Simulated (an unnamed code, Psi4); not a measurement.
CH3FGeS: results and run times by method

CH3FGeS (SMILES C[S][Ge][F]) has 7 atoms, and is taken here as neutral and with spin multiplicity 1. A run at the CCSD(T)/def2-TZVPP level (194 basis functions) took 31 s in the unnamed code, on 4 threads of an Intel Xeon Platinum 8488C (Sapphire Rapids).

Neighbour distances: Ge–S 2.22 Å, Ge–F 1.77 Å, C–S 1.81 Å, C–H 1.09 Å. Single points, run with the unnamed code. Each one ran with 4 threads of an Intel Xeon Platinum 8488C (Sapphire Rapids).

Method     Basis                       Energy (hartree)  Correlation energy (hartree)  HOMO–LUMO gap (eV)  Dipole (D)  Wall time  Notes
LDA        def2-TZVPP (194 functions)  −2609.55530       –                             3.30                –           0.65 s
revPBE-D4  def2-TZVPP (194 functions)  −2614.83133       –                             3.38                –           0.95 s
B97M-V     def2-TZVPP (194 functions)  −2614.56098       –                             3.74                –           3.1 s
r²SCAN-D4  def2-TZVPP (194 functions)  −2614.98813       –                             3.66                0.70        2.0 s      also forces
BHLYP-D4   def2-TZVPP (194 functions)  −2615.01114       –                             6.95                –           1.6 s
HSE06-D4   def2-TZVPP (194 functions)  −2614.53471       –                             4.40                –           1.6 s
PBE0-D4    def2-TZVPP (194 functions)  −2614.54803       –                             5.17                –           1.4 s
PBE-QIDH   def2-TZVPP (194 functions)  −2614.10605       –                             –                   –           2.5 s      16 frozen orbitals
MP2        def2-QZVPP (363 functions)  −2613.29191       −1.14792                      –                   –           9.5 s      16 frozen orbitals
RPA@PBE    def2-TZVPP (194 functions)  −2613.33277       −1.31679                      –                   –           2.3 s      16 frozen orbitals
CCSD(T)    def2-TZVPP (194 functions)  −2612.97550       −0.89142                      –                   –           31 s       16 frozen orbitals

With matching settings and hardware, PBE-QIDH/def2-TZVPP took about 0.82 times as long as B97M-V/def2-TZVPP, RPA@PBE/def2-TZVPP about 0.75 times and CCSD(T)/def2-TZVPP about 10 times. A ratio under one can come from fewer iterations or a quieter host. No ratio to B97M-V/def2-TZVPP is drawn for MP2/def2-QZVPP, since the runs differ in settings.

Neighbour distances: Ge–S 2.22 Å, Ge–F 1.77 Å, C–S 1.81 Å, C–H 1.09 Å. Single points, computed with Psi4 1.11. Settings: density fitting. Hardware for each run: 2 threads of an Intel Xeon 6975P-C (Granite Rapids).

Method     Basis                       Energy (hartree)  Correlation energy (hartree)  HOMO–LUMO gap (eV)  Dipole (D)  Notes
PBE-D4     def2-TZVPP (194 functions)  −2614.46542       –                             3.36                0.61
r²SCAN-D4  def2-TZVPP (194 functions)  −2614.98805       –                             3.66                0.70
B3LYP-D4   def2-TZVPP (194 functions)  −2615.16767       –                             4.77                0.55
MP2        def2-QZVPP (363 functions)  −2613.29149       −1.14763                      –                   –           16 frozen orbitals; density fitting for correlation
CCSD(T)    def2-TZVPP (194 functions)  −2612.97616       −0.89218                      –                   –           16 frozen orbitals; density fitting for correlation

No ratio to PBE-D4/def2-TZVPP is drawn for the higher levels, since the runs differ in settings.

The CCSD(T)/def2-TZVPP (unnamed code) run was launched with:
    dft run in.yaml --threads 4 --pin off --events-out ev --progress --plain --max-ram 10444MiB

Each time is the wall time of a single run on a shared host, where other jobs can slow it. The times of the unnamed code are those of a development build of December 2026. Unless noted, its times include a search for a lower state from other starts. The results hold for the settings shown, and need not be converged.
